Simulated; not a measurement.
Cs2I at 3 levels of theory: results, times and hardware

Cs2I has 3 atoms, and is taken here with a charge of +1 and with spin multiplicity 3, which need not be its ground state. A run at the PBE0-D4/def2-TZVP level (108 basis functions) finished in 5.0 s, on 4 threads of an Intel Xeon Platinum 8259CL (Cascade Lake). Every run below took under ten seconds.

Neighbour distances: Cs–Cs 4.82 Å, Cs–I 3.56 Å. Single points, run with an electronic-structure code. Settings: def2-TZVP (108 functions); unrestricted; no search from other starts; core potential. Each one ran with 4 threads of an Intel Xeon Platinum 8259CL (Cascade Lake).

Method     Energy (hartree)  Wall time  Notes
PBE-D4     −337.83123        3.8 s      started from an earlier run
r²SCAN-D4  −337.96522        8.5 s      started from an earlier run
PBE0-D4    −337.84516        5.0 s

No ratio to PBE-D4 is drawn for r²SCAN-D4 or PBE0-D4, because of different settings or a start from an earlier run.

The PBE0-D4 run was launched with:
    dft run in.yaml --threads 4 --pin off --events-out ev --progress --plain --max-ram 3916MiB

Each time is the wall time of a single run on a host shared with other jobs, which makes it rough. The times of the program are those of a development build of December 2026. Results belong to these settings; their convergence is not shown here.
